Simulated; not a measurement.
# Timings for C6H4N2O: r²SCAN and PBE0

C6H4N2O (SMILES N#Cc1c[nH]cc1C=O) has 13 atoms, and is taken here as neutral and with spin multiplicity 3, which need not be its ground state. A run at the PBE0/def2-SVPD level (215 basis functions) took 1.8 min, on 2 threads of an Intel Xeon at 2.5 GHz (Skylake/Cascade Lake).

Neighbour distances include: C–O 1.21 Å, C–N 1.16 to 1.36 Å, C–C 1.38 to 1.47 Å, N–H 1.01 Å. Single point, run with an electronic-structure code. Settings: def2-SVPD (215 functions); unrestricted. PBE0 took 1.8 min on 2 threads of an Intel Xeon at 2.5 GHz (Skylake/Cascade Lake). Result: energy −414.86917 hartree.

Another geometry was used too. Neighbour distances include: C–O 1.21 Å, C–N 1.15 to 1.36 Å, C–C 1.38 to 1.45 Å, N–H 1.01 Å. Single point, computed with an electronic-structure code. Settings: def2-SVP (146 functions); unrestricted; no search from other starts. r²SCAN-D4 took 25 s on 2 threads of an Intel Xeon at 2.5 GHz (Skylake/Cascade Lake). Result: energy −415.09221 hartree.

The PBE0/def2-SVPD run was launched with `dft run input.yaml --threads 2 --pin off --max-ram 5220MiB --events-out events.jsonl --progress --plain --runs-dir runs`.

Each time is the wall time of a single run on a host shared with other jobs, which makes it rough. The times of the program are those of a development build of December 2026. Unless noted, its times include a search for a lower state from other starts. The results hold for the settings shown, and need not be converged.
